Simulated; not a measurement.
Timings for C10H30Si4: PBE, PBE0 and more

C10H30Si4 (SMILES C[Si](C)(C)[Si](C)(C)[Si](C)(C)[Si](C)(C)C) has 44 atoms, and is taken here as neutral and with spin multiplicity 1. A run at the PBE0-D4/def2-TZVP level (638 basis functions) finished in 17 s, on one NVIDIA H100 GPU and 2 threads of an AMD EPYC 7R13 (Zen 3), building on an earlier run. Every run below took under a minute.

Neighbour distances: Si–Si 2.36 Å, Si–C 1.90 to 1.91 Å, C–H 1.11 Å. Single points, run with an electronic-structure code. Settings: def2-TZVP (638 functions); no search from other starts; density fitting; started from an earlier run. Each one ran with one NVIDIA H100 GPU and 2 threads of an AMD EPYC 7R13 (Zen 3).

Method     Energy (hartree)  HOMO–LUMO gap (eV)  Wall time  Notes
PBE-D4     −1556.27271       4.62                11 s       also forces
r²SCAN-D4  −1557.06884       5.01                15 s       also forces
PBE0-D4    −1556.46816       6.39                17 s

No ratio to PBE-D4 is drawn for r²SCAN-D4 or PBE0-D4, because of different settings or a start from an earlier run. A busy host probably lengthened the run of PBE0-D4.

The PBE0-D4 run was launched with:
    dft run in.yaml --threads 2 --pin off --events-out ev --progress --plain --max-ram 32768MiB --backend cuda --devices 0, --max-vram 18GiB

Times are wall-clock times, each measured once on a host shared with other jobs, which makes it rough. Other jobs may have used the GPU too. The times of the program are those of a development build of December 2026. The results hold for the settings shown, and need not be converged.
